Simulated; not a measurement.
# C3HFS: results and run times by method

C3HFS (SMILES [CH]=C=C=[S+]F) has 6 atoms, and is taken here with a charge of +1 and with spin multiplicity 2. A run at the r²SCAN-D4/def2-SVP level (79 basis functions) finished in 6.6 s, on 1 thread of an Intel Xeon at 2.5 GHz (Skylake/Cascade Lake). Every run below took under ten seconds.

Neighbour distances: S–F 1.63 Å, C–S 1.58 Å, C–C 1.23 to 1.31 Å, C–H 1.06 Å. Single points, run with an electronic-structure code. Settings: unrestricted. Each one ran with 1 thread of an Intel Xeon at 2.5 GHz (Skylake/Cascade Lake).

| Method | Basis | Energy (hartree) | Wall time | Notes |
| --- | --- | --- | --- | --- |
| r²SCAN-D4 | def2-SVP (79 functions) | −612.04601 | 6.6 s | no search from other starts |
| HF | STO-3G (30 functions) | −603.60849 | 1.6 s |  |

No ratio is drawn from the two times, since the runs differ in settings. ⟨S²⟩ of the unrestricted determinant reaches 1.59, against 0.75 for a pure spin state.

The r²SCAN-D4/def2-SVP run was launched with `dft run input.yaml --threads 1 --pin off --max-ram 2610MiB --events-out events.jsonl --progress --plain --runs-dir runs`.

Times are wall-clock times, each measured once on a host shared with other jobs, which makes it rough. The program was a development build of December 2026, and later builds may differ in speed. Unless noted, its times include a search for a lower state from other starts. The results hold for the settings shown, and need not be converged.
